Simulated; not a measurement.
# SrSn3S4: results and run times by method

The system is a crystal of composition SrSn3S4. A run at the r²SCAN level (8 atoms, 4×4×4 k mesh) took 11 s, on 2 threads of an Arm Neoverse V1. Every run below took under a minute.

Cell: 8 atoms, space group Pm-3m, edges of 5.878 Å, angles of 90°, 25.39 Å³ per atom. Single points with forces, stress and bands on a path, computed with an electronic-structure code. Settings: a 4×4×4 k mesh; no spin polarisation. Each one ran with 2 threads of an Arm Neoverse V1.
- PBE (plane waves to 420 eV with PAW): 4.9 s; no gap, pressure 0.8 GPa
- r²SCAN (plane waves to 500 eV with PAW): 11 s; no gap, pressure 0.0 GPa

No ratio is drawn from the two times, since the runs differ in settings.

The r²SCAN run was launched with `dft run input.yaml --threads 2 --pin off --max-ram 3686MiB --backend cpu --events-out ev --progress --plain --runs-dir out`.

Times are wall-clock times, each measured once on a shared host, where other jobs can slow it. The program was a development build of December 2026, and later builds may differ in speed. The results hold for the settings shown, and need not be converged.
